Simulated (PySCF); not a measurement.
# Timings for C3H9NS: B97-D, PBE0 and more

C3H9NS (SMILES NCCCS) has 14 atoms, and is taken here as neutral and with spin multiplicity 1. An NMR calculation at the PBE0/pcSseg-1 level (137 basis functions) needed 20 s in PySCF, on 1 thread of an Arm Neoverse N1.

Neighbour distances include: C–S 1.83 Å, C–N 1.45 Å, C–C 1.52 to 1.53 Å, S–H 1.33 Å. NMR calculations with field gradients, run with PySCF 2.14.0 (with in-house routines). Settings: density fitting. Each one ran with 1 thread of an Arm Neoverse N1.
- B97-D (pcSseg-1, 137 functions): 28 s; mean C shielding 138.7 ppm, mean H shielding 29.96 ppm, HOMO–LUMO gap 5.13 eV
- PBE0 (pcSseg-1, 137 functions): 20 s; mean C shielding 146.3 ppm, mean H shielding 29.90 ppm, HOMO–LUMO gap 7.26 eV
- WP04 (aug-cc-pVDZ, 200 functions; also fields on a grid): 44 s; mean C shielding 147.4 ppm, mean H shielding 30.30 ppm, HOMO–LUMO gap 6.16 eV

No ratio to B97-D/pcSseg-1 is drawn for PBE0/pcSseg-1 or WP04/aug-cc-pVDZ, since the runs differ in settings.

Times are wall-clock times, each measured once on a shared host, where other jobs can slow it. Results belong to these settings; their convergence is not shown here.
